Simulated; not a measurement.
# Timings for C5H2BrNS: HF and r²SCAN

C5H2BrNS (SMILES C#Cc1ncc(Br)s1) has 10 atoms, and is taken here as neutral and with spin multiplicity 1. A run at the r²SCAN-D4/def2-SVP level (144 basis functions) needed 2.4 s, on 4 threads of an Arm Neoverse V1. Every run below took under ten seconds.

Neighbour distances include: C–Br 1.87 Å, C–S 1.73 to 1.77 Å, C–N 1.29 to 1.34 Å, C–C 1.20 to 1.40 Å. Single points, run with an electronic-structure code. Each one ran with 4 threads of an Arm Neoverse V1.

| Method | Basis | Energy (hartree) | Wall time | Notes |
| --- | --- | --- | --- | --- |
| r²SCAN-D4 | def2-SVP (144 functions) | −3217.95627 | 2.4 s | no search from other starts |
| HF | STO-3G (59 functions) | −3179.66211 | 0.32 s |  |

No ratio is drawn from the two times, since the runs differ in settings.

The r²SCAN-D4/def2-SVP run was launched with `dft run input.yaml --threads 4 --pin off --max-ram 7830MiB --events-out events.jsonl --progress --plain --runs-dir runs`.

Each time is the wall time of a single run on a host shared with other jobs, which makes it rough. The times of the program are those of a development build of December 2026. Unless noted, its times include a search for a lower state from other starts. The results hold for the settings shown, and need not be converged.
